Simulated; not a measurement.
AsSe2 at 9 levels of theory: results, times and hardware

AsSe2 has 3 atoms, and is taken here as neutral and with spin multiplicity 4, which need not be its ground state. A run at the CCSD(T)/def2-SVP level (96 basis functions) needed 8.5 s, on 4 threads of an Arm Neoverse V1, building on an earlier run. Every run below took under a minute.

Neighbour distances: Se–Se 2.82 Å, As–Se 2.34 Å. Single points, run with an electronic-structure code. Settings: unrestricted; no search from other starts; started from an earlier run. Each one ran with 4 threads of an Arm Neoverse V1.

Method      Basis                      Energy (hartree)  Correlation energy (hartree)  Wall time  Notes
PBE-D4      def2-TZVP (144 functions)  −7037.93633       –                             1.9 s
revPBE-D4   def2-TZVP (144 functions)  −7038.41981       –                             1.9 s
r²SCAN-D4   def2-TZVP (144 functions)  −7038.94872       –                             5.0 s
B3LYP-D4    def2-TZVP (144 functions)  −7039.09254       –                             3.7 s
PBE0-D4     def2-TZVP (144 functions)  −7038.14218       –                             4.1 s
r²SCAN0-D4  def2-TZVP (144 functions)  −7038.91623       –                             7.0 s
MP2         def2-TZVP (144 functions)  −7034.63495       −0.74340                      11 s       27 frozen orbitals
RPA@PBE     def2-TZVP (144 functions)  −7034.95849       −1.12768                      2.9 s      27 frozen orbitals
CCSD(T)     def2-SVP (96 functions)    −7033.69690       −0.68396                      8.5 s      27 frozen orbitals

No ratio to PBE-D4/def2-TZVP is drawn for the higher levels, because of different settings or a start from an earlier run.

The CCSD(T)/def2-SVP run was launched with:
    dft run in.yaml --threads 4 --pin off --events-out ev --progress --plain --max-ram 3916MiB

Times are wall-clock times, each measured once on a host shared with other jobs, which makes it rough. The times of the program are those of a development build of December 2026. Results belong to these settings; their convergence is not shown here.
